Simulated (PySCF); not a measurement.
# The cost of calculations on C7H5FO

C7H5FO (SMILES C#CC1=CC(F)C=CO1) has 14 atoms, and is taken here as neutral and with spin multiplicity 1. An NMR calculation at the PBE0/pcSseg-1 level (178 basis functions) needed 22 s in PySCF, on 1 thread of an Arm Neoverse V1. Every run below took under a minute.

Neighbour distances: C–F 1.41 Å, C–O 1.35 to 1.37 Å, C–C 1.20 to 1.49 Å, C–H 1.05 to 1.10 Å. NMR calculations with field gradients, run with PySCF 2.14.0 (with in-house routines). Settings: density fitting. Each run used 1 thread of an Arm Neoverse V1.

| Method | Basis | Mean C shielding (ppm) | Mean H shielding (ppm) | HOMO–LUMO gap (eV) | Wall time | Notes |
| --- | --- | --- | --- | --- | --- | --- |
| KT2 | 6-31G* (136 functions) | 100.2 | 27.13 | 4.09 | 27 s | also a triplet excitation |
| PBE0 | pcSseg-1 (178 functions) | 76.5 | 26.23 | 6.02 | 22 s |  |

No cost ratio is given, since the runs differ in settings.

Each time is the wall time of a single run on a shared host, where other jobs can slow it. Results belong to these settings; their convergence is not shown here.
